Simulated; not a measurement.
C14H14O at 3 levels of theory: results, times and hardware

C14H14O has 29 atoms, and is taken here with a charge of +1 and with spin multiplicity 2. A run at the PBE0-D4/def2-SVP level (280 basis functions) took 62 s, on 4 threads of an Intel Xeon at 2.5 GHz.

Neighbour distances: C–O 1.36 to 1.42 Å, C–C 1.39 to 1.52 Å, C–H 1.09 to 1.11 Å. Single points, run with an electronic-structure code. Settings: def2-SVP (280 functions); unrestricted; no search from other starts. Hardware for each run: 4 threads of an Intel Xeon at 2.5 GHz.

Method   Energy (hartree)  Wall time  Notes
PBE-D4   −615.66143        49 s       started from an earlier run
PBE0-D4  −615.70672        62 s

No ratio is drawn from the two times, since the runs differ in settings.

The starting geometry is the same as above. Geometry optimisation, run with an electronic-structure code. Settings: def2-SVP (280 functions); unrestricted; no search from other starts. r²SCAN-D4 took 4.6 min on 4 threads of an Intel Xeon at 2.5 GHz. Result: energy −616.05956 hartree.

The PBE0-D4 run was launched with:
    dft run in.yaml --threads 4 --pin off --events-out ev --progress --plain --max-ram 6963MiB

Times are wall-clock times, each measured once on a shared host, where other jobs can slow it. The program was a development build of December 2026, and later builds may differ in speed. The results hold for the settings shown, and need not be converged.
